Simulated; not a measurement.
# Timings for NHSeS: r²SCAN, CCSD(T) and more

NHSeS (SMILES N=[Se]=S) has 4 atoms, and is taken here as neutral and with spin multiplicity 1. A run at the CCSD(T)/def2-TZVPP level (135 basis functions) finished in 16 s, on 1 thread of an Intel Xeon 6975P-C (Granite Rapids). Every run below took under a minute.

Neighbour distances: Se–S 2.08 Å, N–Se 1.71 Å, N–H 1.03 Å. Single points, run with an electronic-structure code. Hardware for each run: 1 thread of an Intel Xeon 6975P-C (Granite Rapids).
- PBE0 (def2-TZVPD, 149 functions; also forces): 3.3 s; energy −2854.60258 hartree, HOMO–LUMO gap 3.59 eV, dipole 0.43 D
- CCSD(T) (def2-TZVPP, 135 functions; 15 frozen orbitals): 16 s; energy −2853.07892 hartree, correlation energy −0.72032 hartree

No ratio is drawn from the two times, since the runs differ in settings.

Another geometry was used too. Neighbour distances: Se–S 2.05 Å, N–Se 1.66 Å, N–H 1.02 Å. Single point, run with an electronic-structure code. Settings: def2-SVP (69 functions); no search from other starts. r²SCAN-D4 took 0.84 s on 1 thread of an Intel Xeon 6975P-C (Granite Rapids). Result: energy −2854.52511 hartree.

The CCSD(T)/def2-TZVPP run was launched with `dft run input.yaml --threads 1 --pin off --max-ram 2610MiB --events-out events.jsonl --progress --plain --runs-dir runs`.

Each time is the wall time of a single run on a host shared with other jobs, which makes it rough. The program was a development build of December 2026, and later builds may differ in speed. Unless noted, its times include a search for a lower state from other starts. Results belong to these settings; their convergence is not shown here.
